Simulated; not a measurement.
# CuH2Te at 10 levels of theory: results, times and hardware

CuH2Te has 4 atoms, and is taken here with a charge of +1 and with spin multiplicity 1. A run at the CCSD(T)/def2-TZVPPD level (160 basis functions) finished in 14 s, on 2 threads of an Intel Xeon Platinum 8375C (Ice Lake). Every run below took under a minute.

Neighbour distances: Cu–Te 2.50 Å, Te–H 1.66 Å. Single points, computed with an electronic-structure code. Settings: core potential. Hardware for each run: 2 threads of an Intel Xeon Platinum 8375C (Ice Lake).

| Method | Basis | Energy (hartree) | Correlation energy (hartree) | HOMO–LUMO gap (eV) | Wall time | Notes |
| --- | --- | --- | --- | --- | --- | --- |
| BLYP-D4 | def2-TZVPPD (160 functions) | −1909.54874 | – | – | 1.7 s |  |
| PBE-D4 | def2-TZVPPD (160 functions) | −1909.24720 | – | – | 1.6 s |  |
| B97M-V | def2-TZVPPD (160 functions) | −1909.14660 | – | – | 5.5 s |  |
| r²SCAN-D4 | def2-TZVPPD (160 functions) | −1909.58426 | – | – | 2.5 s |  |
| HSE06-D4 | def2-TZVPPD (160 functions) | −1909.26173 | – | – | 2.2 s |  |
| PBE0-D4 | def2-TZVPPD (160 functions) | −1909.26639 | – | 5.52 | 2.0 s |  |
| ωB97M-V | def2-TZVPPD (160 functions) | −1909.37298 | – | – | 6.5 s |  |
| B2PLYP | def2-TZVPPD (160 functions) | −1909.04203 | – | – | 6.0 s | 13 frozen orbitals |
| MP2 | def2-QZVPPD (257 functions) | −1908.07408 | −1.14602 | – | 9.0 s | 13 frozen orbitals |
| CCSD(T) | def2-TZVPPD (160 functions) | −1907.79657 | −0.91072 | – | 14 s | 13 frozen orbitals |

With matching settings and hardware, ωB97M-V/def2-TZVPPD took about 4.2 times as long as PBE-D4/def2-TZVPPD, B2PLYP/def2-TZVPPD about 3.9 times and CCSD(T)/def2-TZVPPD about 9.0 times. No ratio to PBE-D4/def2-TZVPPD is drawn for MP2/def2-QZVPPD, since the runs differ in settings.

The CCSD(T)/def2-TZVPPD run was launched with `dft run in.yaml --threads 2 --pin off --events-out ev --progress --plain --max-ram 5222MiB`.

Each time is the wall time of a single run on a host shared with other jobs, which makes it rough. The program was a development build of December 2026, and later builds may differ in speed. Unless noted, its times include a search for a lower state from other starts. Results belong to these settings; their convergence is not shown here.
